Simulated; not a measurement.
# C2H6MgO2 at 2 levels of theory: results, times and hardware

C2H6MgO2 has 11 atoms, and is taken here as neutral and with spin multiplicity 1. A run at the r²SCAN-D4/def2-SVP level (104 basis functions) finished in 7.8 s, on 2 threads of an Intel Xeon Platinum 8375C (Ice Lake).

Neighbour distances include: Mg–O 2.13 Å, Mg–C 2.51 Å, C–O 1.19 to 1.42 Å, Mg–H 1.64 Å. Single points, run with an electronic-structure code. Each one ran with 2 threads of an Intel Xeon Platinum 8375C (Ice Lake).
- r²SCAN-D4 (def2-SVP, 104 functions; no search from other starts): 7.8 s; energy −429.90517 hartree, HOMO–LUMO gap 3.15 eV
- HF (STO-3G, 35 functions): 0.69 s; energy −423.01564 hartree

No ratio is drawn from the two times, since the runs differ in settings. A busy host probably lengthened the run of r²SCAN-D4/def2-SVP.

The r²SCAN-D4/def2-SVP run was launched with `dft run input.yaml --threads 2 --pin off --max-ram 5220MiB --events-out events.jsonl --progress --plain --runs-dir runs`.

Times are wall-clock times, each measured once on a host shared with other jobs, which makes it rough. The times of the program are those of a development build of December 2026. Unless noted, its times include a search for a lower state from other starts. The results hold for the settings shown, and need not be converged.
